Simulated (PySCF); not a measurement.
# The cost of calculations on YbNH6O3

YbNH6O3 has 11 atoms, and is taken here as neutral and with spin multiplicity 1. A run at the TPSS level (119 basis functions) took 13 s in PySCF, on 2 threads of an Arm Neoverse V1, building on an earlier run. Every run below took under a minute.

Neighbour distances: Yb–O 2.02 Å, Yb–N 2.44 Å, O–H 0.95 Å, N–H 1.02 Å. Single points with forces, run with PySCF 2.14.0. Settings: Yb lcecp-1-SVP with ECP59, O def2-SVP, H def2-SVP, N def2-SVP (119 functions); density fitting; 13 f electrons in the core, outside the multiplicity; started from an earlier run. Hardware for each run: 2 threads of an Arm Neoverse V1.

| Method | Energy (hartree) | HOMO–LUMO gap (eV) | Dipole (D) | Wall time |
| --- | --- | --- | --- | --- |
| TPSS | −323.48002 | 4.82 | 4.14 | 13 s |
| HF | −321.52576 | 13.47 | 4.25 | 3.6 s |

No ratio is drawn from the two times, because of a start from an earlier run.

The TPSS run was launched with `OMP_NUM_THREADS=2 python run.py`.

Times are wall-clock times, each measured once on a host shared with other jobs, which makes it rough. The results hold for the settings shown, and need not be converged.
